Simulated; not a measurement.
# CH3MgO at 2 levels of theory: results, times and hardware

CH3MgO (SMILES [CH2+][O][MgH]) has 6 atoms, and is taken here with a charge of +1 and with spin multiplicity 3, which need not be its ground state. A run at the PBE0/def2-TZVPD level (139 basis functions) finished in 16 s, on 1 thread of an AMD EPYC 7R43 (Zen 3). Every run below took under a minute.

Neighbour distances: Mg–O 1.97 Å, C–O 1.22 Å, Mg–H 1.66 Å, C–H 1.11 Å. Single point, computed with an electronic-structure code. Settings: def2-TZVPD (139 functions); unrestricted. PBE0 took 16 s on 1 thread of an AMD EPYC 7R43 (Zen 3). Result: energy −314.61422 hartree.

Another geometry was used too. Neighbour distances: Mg–O 1.90 Å, C–O 1.21 Å, Mg–H 1.54 Å, C–H 1.10 Å. Single point, computed with an electronic-structure code. Settings: def2-SVP (61 functions); unrestricted; no search from other starts. r²SCAN-D4 took 4.2 s on 1 thread of an AMD EPYC 7R43 (Zen 3). Result: energy −314.55850 hartree.

The PBE0/def2-TZVPD run was launched with `dft run input.yaml --threads 1 --pin off --max-ram 2610MiB --events-out events.jsonl --progress --plain --runs-dir runs`.

Each time is the wall time of a single run on a shared host, where other jobs can slow it. The program was a development build of December 2026, and later builds may differ in speed. Unless noted, its times include a search for a lower state from other starts. The results hold for the settings shown, and need not be converged.
